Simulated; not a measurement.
# The cost of calculations on C2H8NaOSi

C2H8NaOSi has 13 atoms, and is taken here with a charge of +1 and with spin multiplicity 1. A run at the r²SCAN-D4/def2-SVP level (115 basis functions) needed 3.3 s, on 2 threads of an Arm Neoverse V1.

Neighbour distances include: Si–C 1.91 Å, Na–O 2.04 Å, Na–C 3.00 Å, C–O 1.44 Å. Single points, run with an electronic-structure code. Hardware for each run: 2 threads of an Arm Neoverse V1.

| Method | Basis | Energy (hartree) | Wall time | Notes |
| --- | --- | --- | --- | --- |
| r²SCAN-D4 | def2-SVP (115 functions) | −607.44533 | 3.3 s | no search from other starts |
| HF | STO-3G (41 functions) | −598.75999 | 0.20 s |  |

No ratio is drawn from the two times, since the runs differ in settings.

The r²SCAN-D4/def2-SVP run was launched with `dft run input.yaml --threads 2 --pin off --max-ram 4350MiB --events-out events.jsonl --progress --plain --runs-dir runs`.

Times are wall-clock times, each measured once on a shared host, where other jobs can slow it. The program was a development build of December 2026, and later builds may differ in speed. Unless noted, its times include a search for a lower state from other starts. Results belong to these settings; their convergence is not shown here.
